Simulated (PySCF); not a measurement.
How long does PBE0 take for C8H15B?

C8H15B (SMILES B1CCCC(C2CC2)C1) has 24 atoms, and is taken here as neutral and with spin multiplicity 1. An NMR calculation at the PBE0/pcSseg-1 level (228 basis functions) finished in 46 s in PySCF, on 1 thread of an Arm Neoverse V2.

Neighbour distances: C–C 1.50 to 1.53 Å, B–C 1.56 Å, C–H 1.09 to 1.11 Å, B–H 1.22 Å. NMR calculations, run with PySCF 2.14.0 (with in-house routines). Settings: pcSseg-1 (228 functions); density fitting. Hardware for each run: 1 thread of an Arm Neoverse V2.

Method    Mean C shielding (ppm)  Mean H shielding (ppm)  HOMO–LUMO gap (eV)  Wall time  Notes
PBE0      158.5                   29.88                   7.04                46 s       also field gradients and fields on a grid
mPW1PW91  157.8                   29.95                   7.09                35 s

No ratio is drawn from the two times, since the runs differ in settings.

Times are wall-clock times, each measured once on a shared host, where other jobs can slow it. The results hold for the settings shown, and need not be converged.
